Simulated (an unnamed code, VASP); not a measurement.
# What PBE and HSE06 cost for Li

The system is a crystal of composition Li. A run at the HSE06 level (2 atoms, 6×6×3 k mesh) needed 5.0 s in the unnamed code, on 2 threads of an Arm Neoverse V2.

Cell: 2 atoms, space group P6_3/mmc, edges of 3.111, 3.111 and 5.093 Å, angles of 90°, 90° and 120°, 21.34 Å³ per atom. Single points with forces, run with the unnamed code. Settings: no spin polarisation.

| Method | Basis | k mesh | Gap (eV) | Pressure (GPa) | Wall time | Hardware | Notes |
| --- | --- | --- | --- | --- | --- | --- | --- |
| PBE | all-electron LAPW | 24×24×13 | none | – | 9.3 s | 2 threads, Intel Xeon 6975P-C (Granite Rapids) |  |
| r²SCAN | PAW, 500 eV | 18×18×10 | none | −0.2 | 11 s | 1 thread, Arm Neoverse V1 | also stress and fields on a grid |
| HSE06 | PAW, 420 eV | 6×6×3 | none | −0.2 | 5.0 s | 2 threads, Arm Neoverse V2 | also stress, DOS and fields on a grid |
| PBE0 | PAW, 420 eV | 6×6×3 | none | −0.2 | 5.0 s | 2 threads, Arm Neoverse V2 | also stress, DOS and fields on a grid |

No ratio to PBE is drawn for r²SCAN, HSE06 or PBE0, since the runs differ in hardware and settings.

The starting cell is the same as above. Relaxations of cell and atoms, computed with VASP 6.6.1. Settings: plane waves to 600 eV with PAW (Li_sv); a 15×15×8 k mesh; no spin polarisation. Hardware for each run: 1 MPI rank on an Intel Xeon 6975P-C (Granite Rapids).

| Method | Relaxed volume (Å³/atom) | Gap (eV) |
| --- | --- | --- |
| PBE-D3(BJ) | 18.02 | none |
| r²SCAN | 20.18 | none |

The cell relaxes to 20.18 Å³ per atom with r²SCAN, against 18.02 with PBE-D3(BJ).

Starting cell: 2 atoms, space group P-1, edges of 3.110, 3.003 and 5.178 Å, angles of 93.4°, 89.5° and 117.8°, 21.34 Å³ per atom. Relaxation of cell and atoms, computed with VASP 6.6.1. Settings: plane waves to 600 eV with PAW (Li_sv); a 5×5×3 k mesh; no spin polarisation. PBE0 result: relaxed volume 20.02 Å³/atom, no gap.

The HSE06 run was launched with `dft run input.yaml --threads 2 --pin off --max-ram 5632MiB --backend cpu --events-out ev --progress --plain --runs-dir out`.

Each time is the wall time of a single run on a shared host, where other jobs can slow it. The times of the unnamed code are those of a development build of December 2026. The 5×5×3 mesh is coarse. Results belong to these settings; their convergence is not shown here.
